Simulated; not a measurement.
# MoIr3 at 2 levels of theory: results, times and hardware

The system is a crystal of composition MoIr3. A run at the r²SCAN level (8 atoms, 8×6×6 k mesh) took 50 s, on 1 thread of an Intel Xeon Platinum 8488C (Sapphire Rapids). Every run below took under five minutes.

Cell: 8 atoms, space group Pmmn, edges of 4.386, 5.544 and 4.830 Å, angles of 90°, 14.68 Å³ per atom. Single points with forces and stress, run with an electronic-structure code. Settings: an 8×6×6 k mesh; no spin polarisation. Each one ran with 1 thread of an Intel Xeon Platinum 8488C (Sapphire Rapids).

| Method | Basis | Gap (eV) | Pressure (GPa) | Largest force (eV/Å) | Wall time | Notes |
| --- | --- | --- | --- | --- | --- | --- |
| PBE | PAW, 420 eV | none | 0.0 | 0.002 | 2.8 min | also bands on a path, DOS, Bader charges and populations |
| r²SCAN | PAW, 500 eV | none | −6.3 | 0.088 | 50 s |  |

No ratio is drawn from the two times, since the runs differ in settings.

The r²SCAN run was launched with `dft run input.yaml --threads 1 --pin off --max-ram 2560MiB --backend cpu --events-out ev --progress --plain --runs-dir out`.

Times are wall-clock times, each measured once on a host shared with other jobs, which makes it rough. The program was a development build of December 2026, and later builds may differ in speed. Results belong to these settings; their convergence is not shown here.
